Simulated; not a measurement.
Cs2H: results and run times by method

Cs2H has 3 atoms, and is taken here with a charge of −1 and with spin multiplicity 1. A run at the CCSD(T)/def2-TZVPD level (73 basis functions) finished in 2.6 s, on 4 threads of an Arm Neoverse V2, building on an earlier run.

Neighbour distances: Cs–Cs 4.55 Å, Cs–H 2.68 Å. Single points, computed with an electronic-structure code. Settings: def2-TZVPD (73 functions); core potential. Each run used 4 threads of an Arm Neoverse V2.

Method     Energy (hartree)  Correlation energy (hartree)  HOMO–LUMO gap (eV)  Wall time  Notes
PBE-D4     −40.90676         –                             0.13                0.75 s     no search from other starts; started from an earlier run
r²SCAN-D4  −40.90061         –                             0.18                1.4 s      no search from other starts; started from an earlier run
PBE0-D4    −40.88860         –                             0.61                2.0 s
CCSD(T)    −40.53246         −0.28112                      –                   2.6 s      no frozen orbitals; no search from other starts; started from an earlier run

No ratio to PBE-D4 is drawn for r²SCAN-D4, PBE0-D4 or CCSD(T), because of different settings or a start from an earlier run. The highest filled level lies above zero in at least one run, where the extra charge is then held only by the finite basis.

The CCSD(T) run was launched with:
    dft run in.yaml --threads 4 --pin off --events-out ev --progress --plain --max-ram 3916MiB

Times are wall-clock times, each measured once on a host shared with other jobs, which makes it rough. The program was a development build of December 2026, and later builds may differ in speed. Unless noted, its times include a search for a lower state from other starts. Results belong to these settings; their convergence is not shown here.
